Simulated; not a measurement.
# What PBE and r²SCAN cost for LiHg4Zn2

The system is a crystal of composition LiHg4Zn2. A run at the r²SCAN level (7 atoms, 12×12×4 k mesh) finished in 70 s, on 1 thread of an Intel Xeon Platinum 8488C (Sapphire Rapids). Every run below took under five minutes.

Cell: 7 atoms, space group P-3m1, edges of 3.333, 3.333 and 15.779 Å, angles of 90°, 90° and 120°, 21.69 Å³ per atom. Single points with forces and stress, run with an electronic-structure code. Settings: no spin polarisation. Each run used 1 thread of an Intel Xeon Platinum 8488C (Sapphire Rapids).
- PBE (plane waves to 420 eV with PAW; 6×6×2 mesh): 7.9 s; no gap, pressure 0.2 GPa, largest force 0.101 eV/Å
- r²SCAN (plane waves to 500 eV with PAW; 12×12×4 mesh): 70 s; no gap, pressure −1.7 GPa, largest force 0.117 eV/Å

No ratio is drawn from the two times, since the runs differ in settings.

The r²SCAN run was launched with `dft run input.yaml --threads 1 --pin off --max-ram 2560MiB --backend cpu --events-out ev --progress --plain --runs-dir out`.

Times are wall-clock times, each measured once on a host shared with other jobs, which makes it rough. The program was a development build of December 2026, and later builds may differ in speed. The results hold for the settings shown, and need not be converged.
